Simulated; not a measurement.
LaNi2Al5 at 3 levels of theory: results, times and hardware

The system is a crystal of composition LaNi2Al5. A relaxation of cell and atoms at the r²SCAN level (8 atoms, 10×10×10 k mesh) took 49 s, on 8 threads of an Intel Xeon 6975P-C (Granite Rapids). Every run below took under a minute.

Starting cell: 8 atoms, space group Immm, edges of 6.313 Å, angles of 142.9°, 112.3° and 79.9°, 17.11 Å³ per atom. Relaxations of cell and atoms, run with an electronic-structure code. Settings: a 10×10×10 k mesh; no spin polarisation.

Method  Basis        Relaxed volume (Å³/atom)  Gap (eV)  Wall time  Hardware                                        Notes
PBE     PAW, 420 eV  17.27                     none      23 s       8 threads, Intel Xeon 6975P-C (Granite Rapids)  also fields on a grid
PBEsol  PAW, 420 eV  16.77                     none      17 s       8 threads, AMD EPYC 9R45 (Zen 5)                also fields on a grid
r²SCAN  PAW, 500 eV  17.00                     none      49 s       8 threads, Intel Xeon 6975P-C (Granite Rapids)

No ratio to PBE is drawn for r²SCAN, since the runs differ in settings.

The r²SCAN run was launched with:
    dft run input.yaml --threads 8 --pin off --max-ram 14336MiB --backend cpu --events-out ev --progress --plain --runs-dir out

Times are wall-clock times, each measured once on a host shared with other jobs, which makes it rough. The program was a development build of December 2026, and later builds may differ in speed. The results hold for the settings shown, and need not be converged.
